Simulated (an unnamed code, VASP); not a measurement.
# Cd2SbAs3: results and run times by method

The system is a crystal of composition Cd2SbAs3. A relaxation of cell and atoms at the r²SCAN+rVV10 level (6 atoms, 10×10×10 k mesh) took 4.8 min in the unnamed code, on 2 threads of an Intel Xeon 6975P-C (Granite Rapids).

Starting cell: 6 atoms, space group Immm, edges of 8.925 Å, angles of 161.9°, 143.3° and 41.2°, 22.00 Å³ per atom. Relaxation of cell and atoms, run with the unnamed code. Further output: fields on a grid. Settings: plane waves to 500 eV with PAW; a 10×10×10 k mesh; no spin polarisation. r²SCAN+rVV10 took 4.8 min on 2 threads of an Intel Xeon 6975P-C (Granite Rapids). Result: relaxed volume 22.02 Å³/atom, no gap.

The cell is the same as at the start above. Single point with forces and stress, computed with VASP 6.6.1. Settings: plane waves to 500 eV with PAW (As, Cd, Sb); a 6×6×6 k mesh; no spin polarisation; PBEsol. Result: no gap, pressure 0.3 GPa, largest force 0.007 eV/Å.

The r²SCAN+rVV10 run was launched with `dft run input.yaml --threads 2 --pin off --max-ram 2211MiB --backend cpu --events-out ev --progress --plain --runs-dir out`.

Each time is the wall time of a single run on a host shared with other jobs, which makes it rough. The unnamed code was a development build of December 2026, and later builds may differ in speed. Results belong to these settings; their convergence is not shown here.
